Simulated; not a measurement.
How long does r²SCAN take for GaSe4?

The system is a crystal of composition GaSe4. A run at the r²SCAN level (10 atoms, 6×6×4 k mesh) took 1.7 min, on 1 thread of an Intel Xeon at 2.7 GHz. Every run below took under five minutes.

Cell: 10 atoms, space group P4_2/mcm, edges of 5.556, 5.556 and 9.466 Å, angles of 90°, 29.22 Å³ per atom. Single points with forces and stress, computed with an electronic-structure code. Settings: no spin polarisation. Each run used 1 thread of an Intel Xeon at 2.7 GHz.

Method  Basis        k mesh  Gap (eV)  Pressure (GPa)  Largest force (eV/Å)  Wall time
PBE     PAW, 420 eV  4×4×4   none      0.1             0.008                 27 s
r²SCAN  PAW, 500 eV  6×6×4   none      −1.6            0.304                 1.7 min

No ratio is drawn from the two times, since the runs differ in settings.

The r²SCAN run was launched with:
    dft run input.yaml --threads 1 --pin off --max-ram 2560MiB --backend cpu --events-out ev --progress --plain --runs-dir out

Times are wall-clock times, each measured once on a host shared with other jobs, which makes it rough. The program was a development build of December 2026, and later builds may differ in speed. The results hold for the settings shown, and need not be converged.
